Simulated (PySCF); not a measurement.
What LC-ωPBE and PBE0 cost for Si3PH9O2

Si3PH9O2 (SMILES [SiH3]O[SiH2]O[SiH2]P) has 15 atoms, and is taken here as neutral and with spin multiplicity 1. An NMR calculation at the PBE0/pcSseg-1 level (175 basis functions) finished in 22 s in PySCF, on 1 thread of an Arm Neoverse V1.

Neighbour distances: Si–P 2.24 Å, Si–O 1.61 to 1.62 Å, P–H 1.39 Å, Si–H 1.45 to 1.47 Å. NMR calculations with field gradients, run with PySCF 2.14.0 (with in-house routines). Settings: pcSseg-1 (175 functions); density fitting.

Method   Mean H shielding (ppm)  HOMO–LUMO gap (eV)  Wall time  Hardware
LC-ωPBE  27.51                   12.26               79 s       1 thread, Intel Xeon at 2.7 GHz
PBE0     27.29                   7.46                22 s       1 thread, Arm Neoverse V1

No cost ratio is given, since the runs differ in hardware and settings.

Each time is the wall time of a single run on a shared host, where other jobs can slow it. The results hold for the settings shown, and need not be converged.
